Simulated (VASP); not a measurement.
# Timings for Cd4SF6: PBE and r²SCAN

The system is a periodic cell of composition Cd4SF6. A run at the r²SCAN level (22 atoms, 3×3×4 k mesh) took 26 min in VASP, with 1 MPI rank on an AMD EPYC 9R14 (Zen 4).

Cell: 22 atoms, space group P4_2/nmc, edges of 7.891, 7.891 and 5.511 Å, angles of 90°, 15.60 Å³ per atom. Single points with forces, stress and field gradients, run with VASP 6.6.1. Settings: a 3×3×4 k mesh; no spin polarisation.

| Method | Basis | Gap (eV) | Pressure (GPa) | Largest force (eV/Å) | Wall time | Hardware |
| --- | --- | --- | --- | --- | --- | --- |
| PBE | PAW (Cd, F, S), 520 eV | 1.90 | 4.0 | 0.192 | 3.8 min | 1 × NVIDIA H100 + 1 MPI rank, AMD EPYC 7R13 (Zen 3) |
| r²SCAN | PAW (Cd, F, S), 580 eV | 2.41 | 0.1 | 0.015 | 26 min | 1 MPI rank, AMD EPYC 9R14 (Zen 4) |

No ratio is drawn from the two times, since the runs differ in hardware and settings. The time of r²SCAN includes a first step with PBE, which took 7.1 min. A busy host probably lengthened the run of r²SCAN.

Each step of the r²SCAN run was launched with `mpirun -np 1 vasp_std > vasp.out`.

Each time is the wall time of a single run on a shared host, where other jobs can slow it. Other jobs may have used the GPU too. Gaps are read on the k mesh, which can miss the band edges. The results hold for the settings shown, and need not be converged.
